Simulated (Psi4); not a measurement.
# The cost of calculations on BNH6O

BNH6O has 9 atoms, and is taken here with a charge of +1 and with spin multiplicity 2. A run at the PBE0/cc-pVDZ level (72 basis functions) needed 35 s in Psi4, on 1 thread of an Intel Xeon 6975P-C (Granite Rapids).

Neighbour distances include: B–O 1.41 Å, B–N 1.79 Å, O–H 0.96 Å, N–H 1.01 Å. Single points, computed with Psi4 1.11. Settings: cc-pVDZ (72 functions); unrestricted. Each run used 1 thread of an Intel Xeon 6975P-C (Granite Rapids).
- M06-L (also forces): 94 s; energy −158.11093 hartree
- r²SCAN (also forces): 2.0 min; energy −158.03783 hartree
- PBE0: 35 s; energy −157.93717 hartree

No ratio to M06-L is drawn for PBE0, since the runs differ in settings.

The PBE0 run was launched with `psi4 calc.dat calc.out -n 1`.

Each time is the wall time of a single run on a shared host, where other jobs can slow it. Results belong to these settings; their convergence is not shown here.
